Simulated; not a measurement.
# What PBE and r²SCAN cost for ScH3

The system is a crystal of composition ScH3. A run at the r²SCAN level (8 atoms, 12×12×6 k mesh) needed 5.0 s, on 1 thread of an AMD EPYC 9R45 (Zen 5). Every run below took under ten seconds.

Cell: 8 atoms, space group P6_3/mmc, edges of 3.361, 3.361 and 6.098 Å, angles of 90°, 90° and 120°, 7.45 Å³ per atom. Single points with forces and stress, run with an electronic-structure code. Settings: no spin polarisation. Hardware for each run: 1 thread of an AMD EPYC 9R45 (Zen 5).
- PBE (plane waves to 420 eV with PAW; 6×6×4 mesh): 0.72 s; no gap, pressure −0.1 GPa, largest force 0.021 eV/Å
- r²SCAN (plane waves to 500 eV with PAW; 12×12×6 mesh): 5.0 s; no gap, pressure −0.6 GPa, largest force 0.045 eV/Å

No cost ratio is given, since the runs differ in settings.

The r²SCAN run was launched with `dft run input.yaml --threads 1 --pin off --max-ram 2560MiB --backend cpu --events-out ev --progress --plain --runs-dir out`.

Times are wall-clock times, each measured once on a shared host, where other jobs can slow it. The times of the program are those of a development build of December 2026. The results hold for the settings shown, and need not be converged.
